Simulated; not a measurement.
The cost of calculations on AsHF

AsHF has 3 atoms, and is taken here as neutral and with spin multiplicity 6, which need not be its ground state. A run at the CCSDTQ/cc-pVDZ level (46 basis functions) finished in 95 s, on one NVIDIA H100 GPU and 2 threads of an AMD EPYC 7R13 (Zen 3). Every run below took under five minutes.

Neighbour distances: As–F 1.80 Å, As–H 1.68 Å. Single points, run with an electronic-structure code.

Method    Basis                   Energy (hartree)  Correlation energy (hartree)  Wall time  Hardware                                            Notes
PBE       cc-pVDZ (46 functions)  −2335.33583       –                             3.5 s      1 thread, AMD EPYC 7R13 (Zen 3)                     unrestricted
r²SCAN    cc-pVDZ (46 functions)  −2335.71653       –                             8.5 s      1 thread, AMD EPYC 7R13 (Zen 3)                     unrestricted
HF        cc-pVDZ (46 functions)  −2333.74643       –                             1.3 s      1 thread, AMD EPYC 7R13 (Zen 3)                     unrestricted
B3LYP     cc-pVDZ (46 functions)  −2335.79844       –                             4.6 s      1 thread, AMD EPYC 7R13 (Zen 3)                     unrestricted
PBE0      cc-pVDZ (46 functions)  −2335.40054       –                             3.8 s      1 thread, AMD EPYC 7R13 (Zen 3)                     unrestricted
ωB97M-V   cc-pVDZ (46 functions)  −2335.59988       –                             12 s       1 thread, AMD EPYC 7R13 (Zen 3)                     unrestricted
B2PLYP    cc-pVDZ (46 functions)  −2335.26360       –                             2.5 s      1 thread, AMD EPYC 7R13 (Zen 3)                     15 frozen orbitals; unrestricted
RPA@PBE   cc-pVDZ (46 functions)  −2334.11236       −0.42162                      5.5 s      1 thread, AMD EPYC 7R13 (Zen 3)                     15 frozen orbitals; unrestricted
CCSD(T)   cc-pVDZ (46 functions)  −2333.98583       −0.23940                      4.0 s      1 thread, AMD EPYC 7R13 (Zen 3)                     15 frozen orbitals; unrestricted
CCSD(T)   cc-pVTZ (87 functions)  −2334.18755       −0.34614                      25 s       1 thread, AMD EPYC 7R13 (Zen 3)                     15 frozen orbitals; unrestricted
CCSDT(Q)  cc-pVDZ (46 functions)  −2333.98649       −0.24004                      15 s       1 thread, AMD EPYC 7R13 (Zen 3)                     15 frozen orbitals; unrestricted
CCSDTQ    cc-pVDZ (46 functions)  −2333.98585       −0.24631                      95 s       1 × NVIDIA H100 + 2 threads, AMD EPYC 7R13 (Zen 3)  15 frozen orbitals; restricted open-shell

No ratio to PBE/cc-pVDZ is drawn for the higher levels, because of different hardware or settings or searches for a lower state. Some correlated runs don't start from the lowest Hartree–Fock determinant. CCSDT(Q)/cc-pVDZ lies 0.66 millihartree below CCSD(T)/cc-pVDZ.

The CCSDTQ/cc-pVDZ run was launched with:
    dft run in.yaml --threads 2 --pin off --events-out ev --progress --plain --max-ram 24576MiB --backend cuda --devices 0, --max-vram 18GiB

Times are wall-clock times, each measured once on a host shared with other jobs, which makes it rough. Other jobs may have used the GPU too. The times of the program are those of a development build of December 2026. Unless noted, its times include a search for a lower state from other starts. The results hold for the settings shown, and need not be converged.
